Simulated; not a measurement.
C5H6FPSi: results and run times by method

C5H6FPSi (SMILES Fc1ccpcc1[SiH3]) has 14 atoms, and is taken here as neutral and with spin multiplicity 1. A run at the CCSD(T)/def2-SVP level (150 basis functions) took 1.7 min, on 2 threads of an Intel Xeon at 2.5 GHz (Skylake/Cascade Lake). Every run below took under five minutes.

Neighbour distances include: C–P 1.75 Å, Si–C 1.90 Å, C–F 1.35 Å, C–C 1.39 to 1.40 Å. Single points, run with an electronic-structure code. Hardware for each run: 2 threads of an Intel Xeon at 2.5 GHz (Skylake/Cascade Lake).

Method   Basis                       Energy (hartree)  Correlation energy (hartree)  Wall time  Notes
MP2      def2-TZVPP (354 functions)  −923.35298        −1.30170                      66 s       16 frozen orbitals
CCSD(T)  def2-SVP (150 functions)    −922.64121        −1.14497                      1.7 min    16 frozen orbitals

No ratio is drawn from the two times, since the runs differ in settings.

Another geometry was used too. Neighbour distances include: C–P 1.74 Å, Si–C 1.90 Å, C–F 1.36 Å, C–C 1.38 to 1.39 Å. Single point, run with an electronic-structure code. Settings: def2-SVP (150 functions); no search from other starts. r²SCAN-D4 took 6.0 s on 2 threads of an Intel Xeon at 2.5 GHz (Skylake/Cascade Lake). Result: energy −924.19046 hartree, HOMO–LUMO gap 4.16 eV.

The CCSD(T)/def2-SVP run was launched with:
    dft run input.yaml --threads 2 --pin off --max-ram 5220MiB --events-out events.jsonl --progress --plain --runs-dir runs

Each time is the wall time of a single run on a host shared with other jobs, which makes it rough. The program was a development build of December 2026, and later builds may differ in speed. Unless noted, its times include a search for a lower state from other starts. Results belong to these settings; their convergence is not shown here.
